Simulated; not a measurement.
# What HF and r²SCAN cost for SnSiNH4Cl

SnSiNH4Cl (SMILES N[SiH](Cl)[SnH]) has 8 atoms, and is taken here as neutral and with spin multiplicity 1. A run at the r²SCAN-D4/def2-SVP level (96 basis functions) needed 4.2 s, on 1 thread of an Arm Neoverse V1. Every run below took under ten seconds.

Neighbour distances include: Sn–Si 2.62 Å, Si–Cl 2.06 Å, Si–N 1.74 Å, Sn–H 1.80 Å. Single points, computed with an electronic-structure code. Each one ran with 1 thread of an Arm Neoverse V1.
- r²SCAN-D4 (def2-SVP, 96 functions; no search from other starts; core potential): 4.2 s; energy −1020.90750 hartree, HOMO–LUMO gap 1.67 eV
- HF (STO-3G, 54 functions): 0.89 s; energy −6759.57754 hartree

No ratio is drawn from the two times, since the runs differ in settings.

The r²SCAN-D4/def2-SVP run was launched with `dft run input.yaml --threads 1 --pin off --max-ram 2610MiB --events-out events.jsonl --progress --plain --runs-dir runs`.

Times are wall-clock times, each measured once on a host shared with other jobs, which makes it rough. The program was a development build of December 2026, and later builds may differ in speed. Unless noted, its times include a search for a lower state from other starts. Results belong to these settings; their convergence is not shown here.
